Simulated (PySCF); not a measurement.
# The cost of calculations on C5H9N

C5H9N (SMILES CC1CC=NC1) has 15 atoms, and is taken here as neutral and with spin multiplicity 1. An NMR calculation at the PBE0/pcSseg-1 level (147 basis functions) took 14 s in PySCF, on 1 thread of an Arm Neoverse V2.

Neighbour distances: C–N 1.26 to 1.44 Å, C–C 1.50 to 1.55 Å, C–H 1.08 to 1.09 Å. NMR calculations with field gradients, run with PySCF 2.14.0 (with in-house routines). Settings: density fitting.
- revPBE (pcSseg-0, 72 functions): 8.8 s on 1 thread of an Arm Neoverse V1; mean C shielding 119.2 ppm, mean H shielding 30.16 ppm, HOMO–LUMO gap 4.64 eV
- PBE0 (pcSseg-1, 147 functions): 14 s on 1 thread of an Arm Neoverse V2; mean C shielding 117.5 ppm, mean H shielding 28.88 ppm, HOMO–LUMO gap 7.54 eV

No ratio is drawn from the two times, since the runs differ in hardware and settings.

Times are wall-clock times, each measured once on a shared host, where other jobs can slow it. Results belong to these settings; their convergence is not shown here.
